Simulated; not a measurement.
# AlSi2H3: results and run times by method

AlSi2H3 (SMILES [AlH2-]1[Si+]=[SiH]1) has 6 atoms, and is taken here as neutral and with spin multiplicity 1. A run at the CCSD(T)/def2-TZVP level (129 basis functions) needed 11 s, on 1 thread of an Arm Neoverse V1. Every run below took under a minute.

Neighbour distances: Si–Si 2.13 Å, Al–Si 2.53 to 2.55 Å, Si–H 1.51 Å, Al–H 1.60 to 1.62 Å. Single points, run with an electronic-structure code. Each one ran with 1 thread of an Arm Neoverse V1.

| Method | Basis | Energy (hartree) | Correlation energy (hartree) | HOMO–LUMO gap (eV) | Dipole (D) | Wall time | Notes |
| --- | --- | --- | --- | --- | --- | --- | --- |
| PBE0 | def2-TZVPD (156 functions) | −822.79170 | – | 4.25 | 1.10 | 6.9 s | also forces |
| CCSD(T) | def2-TZVP (129 functions) | −821.80434 | −0.36483 | – | – | 11 s | 15 frozen orbitals |

No ratio is drawn from the two times, since the runs differ in settings.

Another geometry was used too. Neighbour distances: Si–Si 2.20 Å, Al–Si 2.44 to 2.51 Å, Si–H 1.50 Å, Al–H 1.60 Å. Single point, run with an electronic-structure code. Settings: def2-SVP (69 functions); no search from other starts. r²SCAN-D4 took 2.1 s on 1 thread of an Arm Neoverse V1. Result: energy −822.76051 hartree.

The CCSD(T)/def2-TZVP run was launched with `dft run input.yaml --threads 1 --pin off --max-ram 2610MiB --events-out events.jsonl --progress --plain --runs-dir runs`.

Times are wall-clock times, each measured once on a shared host, where other jobs can slow it. The program was a development build of December 2026, and later builds may differ in speed. Unless noted, its times include a search for a lower state from other starts. The results hold for the settings shown, and need not be converged.
